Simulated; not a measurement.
# How long does r²SCAN take for C3H6OZn?

C3H6OZn has 11 atoms, and is taken here as neutral and with spin multiplicity 1. A run at the r²SCAN-D4/def2-SVP level (117 basis functions) needed 2.9 s, on 2 threads of an Arm Neoverse V1. Every run below took under ten seconds.

Neighbour distances: Zn–O 2.09 Å, C–O 1.24 Å, C–C 1.50 to 1.52 Å, C–H 1.09 to 1.10 Å. Single points, computed with an electronic-structure code. Each run used 2 threads of an Arm Neoverse V1.
- r²SCAN-D4 (def2-SVP, 117 functions; no search from other starts): 2.9 s; energy −1971.98545 hartree
- HF (STO-3G, 44 functions): 2.4 s; energy −1946.71248 hartree

No ratio is drawn from the two times, since the runs differ in settings.

The r²SCAN-D4/def2-SVP run was launched with `dft run input.yaml --threads 2 --pin off --max-ram 4350MiB --events-out events.jsonl --progress --plain --runs-dir runs`.

Each time is the wall time of a single run on a shared host, where other jobs can slow it. The program was a development build of December 2026, and later builds may differ in speed. Unless noted, its times include a search for a lower state from other starts. The results hold for the settings shown, and need not be converged.
